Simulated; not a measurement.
# How long does HSE06 take for B31P32?

The system is a supercell of composition B31P32 with a charge of −1 per cell. A run at the HSE06 level (63 atoms, 1×1×1 shifted k mesh) took 3.5 min, on 7 threads of an Arm Neoverse V2. Every run below took under five minutes.

Cell: 63 atoms, edges of 9.040 Å, angles of 90°, 11.73 Å³ per atom. Single point with forces, populations and analysis of states, computed with an electronic-structure code. Settings: plane waves to 420 eV with PAW; a 1×1×1 shifted k mesh; spin-polarised; symmetry off. HSE06 took 3.5 min on 7 threads of an Arm Neoverse V2. Result: largest force 0.286 eV/Å.

At one k point in this cell, the results of HSE06 may be off.

Starting cell: 63 atoms, edges of 9.040 Å, angles of 90°, 11.73 Å³ per atom. Its atoms' positions may differ from those above. Relaxation of the atoms, computed with an electronic-structure code. Further output: populations. Settings: plane waves to 420 eV with PAW; a 1×1×1 shifted k mesh; spin-polarised; symmetry off. PBEsol took 40 s on 7 threads of an Arm Neoverse V2. Result: gap 0.43 eV, net moment 2.00 μB.

The HSE06 run was launched with `dft run in.yaml --threads 7 --pin off --max-ram 13300MiB --runs-dir r --events-out ev --progress --plain`.

Each time is the wall time of a single run on a shared host, where other jobs can slow it. The times of the program are those of a development build of December 2026. With spin, its times can include a search for a lower state. Gaps lie between the cell's highest filled and lowest empty level on the k mesh. Results belong to these settings; their convergence is not shown here.
